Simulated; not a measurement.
# Timings for Li8Al: PBE, CCSD(T) and more

Li8Al has 9 atoms, and is taken here with a charge of −1 and with spin multiplicity 1. A run at the CCSD(T)/def2-TZVPPD level (224 basis functions) took 7.0 min, on 4 threads of an Arm Neoverse V2, building on an earlier run. Every run below took under ten minutes.

Neighbour distances: Li–Al 2.60 to 2.83 Å, Li–Li 2.85 to 3.16 Å. Single points, run with an electronic-structure code. Settings: no search from other starts; started from an earlier run. Each one ran with 4 threads of an Arm Neoverse V2.

| Method | Basis | Energy (hartree) | Correlation energy (hartree) | HOMO–LUMO gap (eV) | Wall time | Notes |
| --- | --- | --- | --- | --- | --- | --- |
| PBE-D4 | def2-TZVPD (179 functions) | −302.33689 | – | 0.28 | 2.7 s | also forces |
| revPBE-D4 | def2-TZVPD (179 functions) | −302.60213 | – | 0.29 | 2.5 s |  |
| B97M-V | def2-TZVPD (179 functions) | −302.77581 | – | 0.25 | 11 s |  |
| r²SCAN-D4 | def2-TZVPD (179 functions) | −302.56804 | – | 0.36 | 5.5 s |  |
| HF | def2-TZVPD (179 functions) | −301.49131 | – | 3.26 | 1.2 s |  |
| B3LYP-D4 | def2-TZVPD (179 functions) | −302.69947 | – | 0.92 | 3.9 s |  |
| PBE0-D4 | def2-TZVPD (179 functions) | −302.38269 | – | 1.10 | 3.0 s |  |
| r²SCAN0-D4 | def2-TZVPD (179 functions) | −302.55452 | – | 1.11 | 6.5 s |  |
| MP2 | def2-TZVPD (179 functions) | −301.96788 | −0.47656 | – | 2.7 s | 5 frozen orbitals |
| RPA@PBE | def2-TZVPD (179 functions) | −302.41400 | −0.95974 | – | 9.0 s | 5 frozen orbitals |
| CCSD(T) | def2-TZVPPD (224 functions) | −302.07373 | −0.58071 | – | 7.0 min | 5 frozen orbitals |

No ratio to PBE-D4/def2-TZVPD is drawn for the higher levels, since the runs differ in settings. The highest filled level lies above zero in at least one run, where the extra charge is then held only by the finite basis.

The CCSD(T)/def2-TZVPPD run was launched with `dft run in.yaml --threads 4 --pin off --events-out ev --progress --plain --max-ram 3916MiB`.

Times are wall-clock times, each measured once on a host shared with other jobs, which makes it rough. The times of the program are those of a development build of December 2026. Results belong to these settings; their convergence is not shown here.
